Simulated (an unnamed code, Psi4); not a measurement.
The cost of calculations on CH3NSn

CH3NSn has 6 atoms, and is taken here with a charge of +1 and with spin multiplicity 2. A run at the CCSD(T)/def2-TZVPP level (154 basis functions) needed 1.8 min in the unnamed code, on 4 threads of an Arm Neoverse V1, building on an earlier run.

Neighbour distances: Sn–C 2.13 Å, C–N 1.17 Å, Sn–H 1.71 Å. Single points, computed with the unnamed code. Settings: unrestricted; no search from other starts; core potential; started from an earlier run. Each run used 4 threads of an Arm Neoverse V1.

Method     Basis                       Energy (hartree)  Correlation energy (hartree)  Wall time  Notes
PBE-D4     def2-TZVP (130 functions)   −308.41958        –                             3.2 s
r²SCAN-D4  def2-TZVP (130 functions)   −308.55776        –                             7.0 s
PBE0-D4    def2-TZVP (130 functions)   −308.41756        –                             4.3 s
CCSD(T)    def2-TZVPP (154 functions)  −307.68361        −0.65482                      1.8 min    6 frozen orbitals

No ratio to PBE-D4/def2-TZVP is drawn for r²SCAN-D4/def2-TZVP, PBE0-D4/def2-TZVP or CCSD(T)/def2-TZVPP, because of different settings or a start from an earlier run. The T1 diagnostic reaches 0.052, so coupled cluster is less dependable here than usual.

Another geometry was used too. Neighbour distances: Sn–C 2.09 Å, C–N 1.14 Å, Sn–H 1.65 Å. Single points, computed with Psi4 1.11. Settings: def2-SVPD (96 functions); unrestricted; core potential. Hardware for each run: 1 thread of an Intel Xeon Platinum 8488C (Sapphire Rapids).

Method      Energy (hartree)  Correlation energy (hartree)  Notes
ωB97X-V     −308.32557        –
DSD-PBEP86  −307.72674        –                             6 frozen orbitals; density fitting for correlation
MP3         −307.26266        −0.37673                      6 frozen orbitals

No ratio to ωB97X-V is drawn for DSD-PBEP86 or MP3, since the runs differ in settings. ⟨S²⟩ of the unrestricted determinant reaches 1.02, against 0.75 for a pure spin state.

The CCSD(T)/def2-TZVPP run was launched with:
    dft run in.yaml --threads 4 --pin off --events-out ev --progress --plain --max-ram 3916MiB

Times are wall-clock times, each measured once on a shared host, where other jobs can slow it. The times of the unnamed code are those of a development build of December 2026. The results hold for the settings shown, and need not be converged.
